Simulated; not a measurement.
GaHCl3 at 2 levels of theory: results, times and hardware

GaHCl3 has 5 atoms, and is taken here as neutral and with spin multiplicity 2. A geometry optimisation at the PBE0-D4/def2-SVP level (91 basis functions) needed 16 s, on 4 threads of an Arm Neoverse V2. Every run below took under a minute.

Neighbour distances at the start: Ga–Cl 2.12 to 2.20 Å. No bond of normal length joins GaCl3 and H, which come within 2.57 Å. Geometry optimisation, run with an electronic-structure code. Settings: def2-SVP (91 functions); unrestricted. PBE0-D4 took 16 s on 4 threads of an Arm Neoverse V2. Result: energy −3304.74395 hartree.

Neighbour distances at the start: Ga–Cl 2.14 to 2.21 Å. No bond of normal length joins GaCl3 and H, which come within 2.57 Å. Geometry optimisation, computed with an electronic-structure code. Settings: def2-SVP (91 functions); unrestricted. PBE took 21 s on 2 threads of an Arm Neoverse V2. Result: energy −3304.58040 hartree.

The PBE0-D4 run was launched with:
    dft run input.yaml --threads 4 --pin off --max-ram 5120MiB --backend cpu --events-out ev --progress --plain --runs-dir out

Each time is the wall time of a single run on a host shared with other jobs, which makes it rough. The times of the program are those of a development build of December 2026. Unless noted, its times include a search for a lower state from other starts. Results belong to these settings; their convergence is not shown here.
